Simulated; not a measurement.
# BSiH3Cl at 6 levels of theory: results, times and hardware

BSiH3Cl has 6 atoms, and is taken here as neutral and with spin multiplicity 2. A run at the CCSD(T)/def2-TZVPP level (157 basis functions) needed 52 s, on 2 threads of an Intel Xeon Platinum 8259CL (Cascade Lake). Every run below took under a minute.

Neighbour distances: B–Si 1.84 Å, Cl–H 1.28 Å, B–H 1.19 to 1.32 Å. No bond of normal length joins BSiH2 and HCl, which come within 3.24 Å. Single points, run with an electronic-structure code. Settings: def2-TZVPP (157 functions); unrestricted. Hardware for each run: 2 threads of an Intel Xeon Platinum 8259CL (Cascade Lake).
- PBE-D4: 4.8 s; energy −775.88107 hartree
- r²SCAN-D4: 8.0 s; energy −776.18348 hartree
- B3LYP-D4: 5.5 s; energy −776.31105 hartree
- PBE0-D4: 5.5 s; energy −775.95041 hartree
- ωB97M-V: 12 s; energy −776.19560 hartree
- CCSD(T) (11 frozen orbitals): 52 s; energy −775.25277 hartree, correlation energy −0.46716 hartree

No ratio to PBE-D4 is drawn for the higher levels, because of different settings or searches for a lower state.

The CCSD(T) run was launched with `dft run in.yaml --threads 2 --pin off --events-out ev --progress --plain --max-ram 4352MiB`.

Each time is the wall time of a single run on a host shared with other jobs, which makes it rough. The times of the program are those of a development build of December 2026. Unless noted, its times include a search for a lower state from other starts. The results hold for the settings shown, and need not be converged.
